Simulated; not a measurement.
How long does CCSD(T) take for SnNH5S?

SnNH5S (SMILES N[SH]=[SnH2]) has 8 atoms, and is taken here as neutral and with spin multiplicity 1. A run at the CCSD(T)/def2-TZVP level (148 basis functions) took 33 s, on 2 threads of an Arm Neoverse V1. Every run below took under a minute.

Neighbour distances include: Sn–S 2.72 Å, N–S 1.69 Å, Sn–H 1.79 to 1.82 Å, S–H 1.35 Å. Single points, run with an electronic-structure code. Each run used 2 threads of an Arm Neoverse V1.

Method     Basis                    Energy (hartree)  Wall time  Notes
r²SCAN-D4  def2-SVP (83 functions)  −670.04583        1.5 s      no search from other starts; core potential
HF         STO-3G (46 functions)    −6413.01477       0.34 s

No ratio is drawn from the two times, since the runs differ in settings.

Another geometry was used too. Neighbour distances include: Sn–S 2.74 Å, N–S 1.73 Å, Sn–H 1.81 to 1.82 Å, S–H 1.37 Å. Single point, run with an electronic-structure code. Settings: def2-TZVP (148 functions); core potential. CCSD(T) (10 frozen orbitals) took 33 s on 2 threads of an Arm Neoverse V1. Result: energy −668.99880 hartree, correlation energy −0.77271 hartree.

The CCSD(T)/def2-TZVP run was launched with:
    dft run input.yaml --threads 2 --pin off --max-ram 4350MiB --events-out events.jsonl --progress --plain --runs-dir runs

Times are wall-clock times, each measured once on a host shared with other jobs, which makes it rough. The program was a development build of December 2026, and later builds may differ in speed. Unless noted, its times include a search for a lower state from other starts. The results hold for the settings shown, and need not be converged.
